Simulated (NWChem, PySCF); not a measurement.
# How long does CCSD(T) take for SiPH4Br?

SiPH4Br (SMILES P[SiH2]Br) has 7 atoms, and is taken here as neutral and with spin multiplicity 1. A run at the CCSD(T)/6-31G* level (76 basis functions) needed 12 s in PySCF, on 1 thread of an Arm Neoverse V2.

Neighbour distances: Si–Br 2.22 Å, Si–P 2.23 Å, P–H 1.38 Å, Si–H 1.46 Å. Single points with forces, computed with NWChem 7.3.0.

| Method | Basis | Energy (hartree) | HOMO–LUMO gap (eV) | Dipole (D) |
| --- | --- | --- | --- | --- |
| BP86 | def2-SVP (88 functions) | −3207.26885 | 5.33 | 0.78 |
| HF | def2-SVP (88 functions) | −3203.94724 | 13.45 | 1.08 |
| B3LYP | 6-31G* (76 functions) | −3207.16219 | 6.72 | 1.05 |
| PBE0 | def2-SVP (88 functions) | −3206.38275 | 7.34 | 0.83 |

The geometry is the same as above. Single point, run with PySCF 2.14.0. Settings: 6-31G* (76 functions). CCSD(T) (19 frozen orbitals) took 12 s on 1 thread of an Arm Neoverse V2. Result: energy −3204.58237 hartree, correlation energy −0.47475 hartree.

The CCSD(T)/6-31G* run was launched with `OMP_NUM_THREADS=1 python run.py`.

Each time is the wall time of a single run on a host shared with other jobs, which makes it rough. Results belong to these settings; their convergence is not shown here.
